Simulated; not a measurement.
# C2HFZn: results and run times by method

C2HFZn (SMILES C#[C][Zn][F]) has 5 atoms, and is taken here as neutral and with spin multiplicity 3, which need not be its ground state. A run at the PBE0/def2-TZVPD level (174 basis functions) finished in 52 s, on 1 thread of an Arm Neoverse V2. Every run below took under a minute.

Neighbour distances: Zn–F 1.75 Å, Zn–C 1.86 Å, C–C 1.21 Å, C–H 1.07 Å. Single point, run with an electronic-structure code. Settings: def2-TZVPD (174 functions); unrestricted. PBE0 took 52 s on 1 thread of an Arm Neoverse V2. Result: energy −1955.47202 hartree.

Another geometry was used too. Neighbour distances: Zn–F 1.68 Å, Zn–C 1.89 Å, C–C 1.20 Å, C–H 1.05 Å. Single point, computed with an electronic-structure code. Settings: def2-SVP (78 functions); unrestricted; no search from other starts. r²SCAN-D4 took 26 s on 1 thread of an Arm Neoverse V2. Result: energy −1955.32162 hartree.

The PBE0/def2-TZVPD run was launched with `dft run input.yaml --threads 1 --pin off --max-ram 2610MiB --events-out events.jsonl --progress --plain --runs-dir runs`.

Each time is the wall time of a single run on a shared host, where other jobs can slow it. The program was a development build of December 2026, and later builds may differ in speed. Unless noted, its times include a search for a lower state from other starts. Results belong to these settings; their convergence is not shown here.
